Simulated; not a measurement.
# The cost of calculations on NiBr2

NiBr2 has 3 atoms, and is taken here with a charge of +1 and with spin multiplicity 4, which need not be its ground state. A run at the CCSD(T)/def2-SVP level (95 basis functions) took 65 s, on 4 threads of an AMD EPYC 7B13 (Zen 3), building on an earlier run. Every run below took under five minutes.

Neighbour distances: Ni–Br 2.21 Å. Single points, computed with an electronic-structure code. Settings: unrestricted; no search from other starts; started from an earlier run. Each run used 4 threads of an AMD EPYC 7B13 (Zen 3).
- PBE-D4 (def2-TZVP, 141 functions): 4.8 s; energy −6655.38123 hartree
- r²SCAN-D4 (def2-TZVP, 141 functions): 39 s; energy −6656.33507 hartree
- PBE0-D4 (def2-TZVP, 141 functions): 22 s; energy −6655.52645 hartree
- CCSD(T) (def2-SVP, 95 functions; 23 frozen orbitals): 65 s; energy −6651.37968 hartree, correlation energy −0.76505 hartree

No ratio to PBE-D4/def2-TZVP is drawn for r²SCAN-D4/def2-TZVP, PBE0-D4/def2-TZVP or CCSD(T)/def2-SVP, because of different settings or a start from an earlier run. The T1 diagnostic reaches 0.047, so coupled cluster is less dependable here than usual.

The CCSD(T)/def2-SVP run was launched with `dft run in.yaml --threads 4 --pin off --events-out ev --progress --plain --max-ram 3916MiB`.

Each time is the wall time of a single run on a shared host, where other jobs can slow it. The times of the program are those of a development build of December 2026. The results hold for the settings shown, and need not be converged.
